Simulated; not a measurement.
CH6AlNO2Si at 2 levels of theory: results, times and hardware

CH6AlNO2Si has 12 atoms, and is taken here with a charge of +1 and with spin multiplicity 2. A run at the PBE0-DH/aug-cc-pVDZ level (200 basis functions) took 54 s, on 4 threads of an Arm Neoverse V2.

Neighbour distances include: Al–Si 2.43 Å, Si–O 1.69 Å, Al–O 1.69 Å, Al–N 1.77 Å. Single point with forces, run with an electronic-structure code. Settings: aug-cc-pVDZ (200 functions); unrestricted. PBE0-DH (14 frozen orbitals) took 54 s on 4 threads of an Arm Neoverse V2. Result: energy −778.03119 hartree.

Another geometry was used too. Neighbour distances include: Al–Si 2.61 Å, Si–O 1.76 Å, Al–O 1.67 Å, Al–N 1.57 Å. No bond of normal length joins CH4AlNO2Si, H and H, which come within 1.26 Å. The geometry need not be a minimum. Single point, computed with an electronic-structure code. Settings: pcseg-2 (272 functions); unrestricted. PBE0 took 9.5 s on 4 threads of an Arm Neoverse V2. Result: energy −777.97816 hartree.

The PBE0-DH/aug-cc-pVDZ run was launched with:
    dft run in.yaml --threads 4 --pin off --events-out ev --progress --plain --max-ram 10444MiB

Each time is the wall time of a single run on a host shared with other jobs, which makes it rough. The times of the program are those of a development build of December 2026. Unless noted, its times include a search for a lower state from other starts. Results belong to these settings; their convergence is not shown here.
